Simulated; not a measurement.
MnS4: results and run times by method

MnS4 has 5 atoms, and is taken here with a charge of −1 and with spin multiplicity 3, which need not be its ground state. A run at the PBE0-D4/def2-TZVPD level (232 basis functions) finished in 1.8 min, on 4 threads of an Arm Neoverse V1. Every run below took under five minutes.

Neighbour distances: Mn–S 2.03 Å. Single points, run with an electronic-structure code. Settings: def2-TZVPD (232 functions); unrestricted; no search from other starts. Each run used 4 threads of an Arm Neoverse V1.

Method     Energy (hartree)  Wall time  Notes
PBE-D4     −2743.12486       14 s       started from an earlier run
r²SCAN-D4  −2743.86491       62 s       started from an earlier run
PBE0-D4    −2743.15147       1.8 min

No ratio to PBE-D4 is drawn for r²SCAN-D4 or PBE0-D4, because of different settings or a start from an earlier run. ⟨S²⟩ of the unrestricted determinant reaches 2.73, against 2.00 for a pure spin state.

The PBE0-D4 run was launched with:
    dft run in.yaml --threads 4 --pin off --events-out ev --progress --plain --max-ram 3916MiB

Each time is the wall time of a single run on a host shared with other jobs, which makes it rough. The times of the program are those of a development build of December 2026. Results belong to these settings; their convergence is not shown here.
